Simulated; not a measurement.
# CH3AlOS: results and run times by method

CH3AlOS has 7 atoms, and is taken here as neutral and with spin multiplicity 1. A run at the CCSD(T)/def2-TZVPP level (188 basis functions) took 38 s, on 2 threads of an Arm Neoverse V2. Every run below took under a minute.

Neighbour distances: Al–S 2.00 Å, Al–O 1.63 Å, C–O 1.39 Å, C–H 1.09 Å. Single points, computed with an electronic-structure code. Settings: def2-TZVPP (188 functions). Hardware for each run: 2 threads of an Arm Neoverse V2.
- PBE-D4: 1.6 s; energy −755.45070 hartree
- r²SCAN-D4: 3.4 s; energy −755.77397 hartree
- B3LYP-D4: 2.1 s; energy −755.93904 hartree
- PBE0-D4: 2.2 s; energy −755.50793 hartree, HOMO–LUMO gap 4.97 eV
- ωB97M-V: 8.5 s; energy −755.80913 hartree
- CCSD(T) (12 frozen orbitals): 38 s; energy −754.76303 hartree, correlation energy −0.69880 hartree

At the same numerical settings on the same kind of machine, r²SCAN-D4 took about 2.1 times as long as PBE-D4, ωB97M-V about 5.2 times and CCSD(T) about 23 times.

The CCSD(T) run was launched with `dft run in.yaml --threads 2 --pin off --events-out ev --progress --plain --max-ram 4352MiB`.

Each time is the wall time of a single run on a shared host, where other jobs can slow it. The program was a development build of December 2026, and later builds may differ in speed. Unless noted, its times include a search for a lower state from other starts. Results belong to these settings; their convergence is not shown here.
